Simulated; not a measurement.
# C6H7NOS at 3 levels of theory: results, times and hardware

C6H7NOS (SMILES OC1=NC2=CSCC2C1) has 16 atoms, and is taken here as neutral and with spin multiplicity 1. A run at the CCSD(T)/def2-SVP level (165 basis functions) needed 3.1 min, on 2 threads of an Intel Xeon at 2.5 GHz (Skylake/Cascade Lake). Every run below took under five minutes.

Neighbour distances include: C–S 1.78 to 1.86 Å, C–O 1.33 Å, C–N 1.29 to 1.39 Å, C–C 1.34 to 1.54 Å. Single points, computed with an electronic-structure code. Each one ran with 2 threads of an Intel Xeon at 2.5 GHz (Skylake/Cascade Lake).

| Method | Basis | Energy (hartree) | Correlation energy (hartree) | Wall time | Notes |
| --- | --- | --- | --- | --- | --- |
| MP2 | def2-TZVPP (388 functions) | −759.81784 | −1.56777 | 77 s | 13 frozen orbitals |
| CCSD(T) | def2-SVP (165 functions) | −759.07870 | −1.37867 | 3.1 min | 13 frozen orbitals |

No ratio is drawn from the two times, since the runs differ in settings.

Another geometry was used too. Neighbour distances include: C–S 1.76 to 1.85 Å, C–O 1.33 Å, C–N 1.28 to 1.38 Å, C–C 1.33 to 1.53 Å. Single point, run with an electronic-structure code. Settings: def2-SVP (165 functions); no search from other starts. r²SCAN-D4 took 8.1 s on 2 threads of an Intel Xeon at 2.5 GHz (Skylake/Cascade Lake). Result: energy −760.38339 hartree, HOMO–LUMO gap 3.54 eV.

The CCSD(T)/def2-SVP run was launched with `dft run input.yaml --threads 2 --pin off --max-ram 5220MiB --events-out events.jsonl --progress --plain --runs-dir runs`.

Times are wall-clock times, each measured once on a shared host, where other jobs can slow it. The program was a development build of December 2026, and later builds may differ in speed. Unless noted, its times include a search for a lower state from other starts. Results belong to these settings; their convergence is not shown here.
